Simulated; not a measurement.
# How long does r²SCAN take for C5H6O3S?

C5H6O3S (SMILES OCc1csocco1) has 15 atoms, and is taken here as neutral and with spin multiplicity 1. A run at the r²SCAN-D4/def2-SVP level (160 basis functions) needed 2.0 s, on 4 threads of an Arm Neoverse V2. Every run below took under ten seconds.

Neighbour distances include: S–O 1.66 Å, C–S 1.74 Å, C–O 1.35 to 1.41 Å, C–C 1.34 to 1.52 Å. Single points, computed with an electronic-structure code. Each one ran with 4 threads of an Arm Neoverse V2.

| Method | Basis | Energy (hartree) | Wall time | Notes |
| --- | --- | --- | --- | --- |
| r²SCAN-D4 | def2-SVP (160 functions) | −817.21438 | 2.0 s | no search from other starts |
| HF | STO-3G (55 functions) | −805.11483 | 0.22 s |  |

No cost ratio is given, since the runs differ in settings.

The r²SCAN-D4/def2-SVP run was launched with `dft run input.yaml --threads 4 --pin off --max-ram 7830MiB --events-out events.jsonl --progress --plain --runs-dir runs`.

Times are wall-clock times, each measured once on a shared host, where other jobs can slow it. The times of the program are those of a development build of December 2026. Unless noted, its times include a search for a lower state from other starts. Results belong to these settings; their convergence is not shown here.
